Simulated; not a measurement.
# The cost of calculations on C2HSe

C2HSe (SMILES C#C[Se-]) has 4 atoms, and is taken here with a charge of −1 and with spin multiplicity 3, which need not be its ground state. A run at the PBE0/def2-TZVPD level (140 basis functions) finished in 4.1 min, on 2 threads of an AMD EPYC (Zen 3).

Neighbour distances: C–Se 1.81 Å, C–C 1.22 Å, C–H 1.06 Å. Single point, computed with an electronic-structure code. Settings: def2-TZVPD (140 functions); unrestricted. PBE0 took 4.1 min on 2 threads of an AMD EPYC (Zen 3). Result: energy −2477.87761 hartree.

Another geometry was used too. Neighbour distances: C–Se 1.80 Å, C–C 1.20 Å, C–H 1.05 Å. Single point, run with an electronic-structure code. Settings: def2-SVPD (89 functions); unrestricted; no search from other starts. r²SCAN-D4 took 58 s on 2 threads of an AMD EPYC (Zen 3). Result: energy −2477.81282 hartree.

The PBE0/def2-TZVPD run was launched with `dft run input.yaml --threads 2 --pin off --max-ram 4350MiB --events-out events.jsonl --progress --plain --runs-dir runs`.

Times are wall-clock times, each measured once on a shared host, where other jobs can slow it. The program was a development build of December 2026, and later builds may differ in speed. Unless noted, its times include a search for a lower state from other starts. The results hold for the settings shown, and need not be converged.
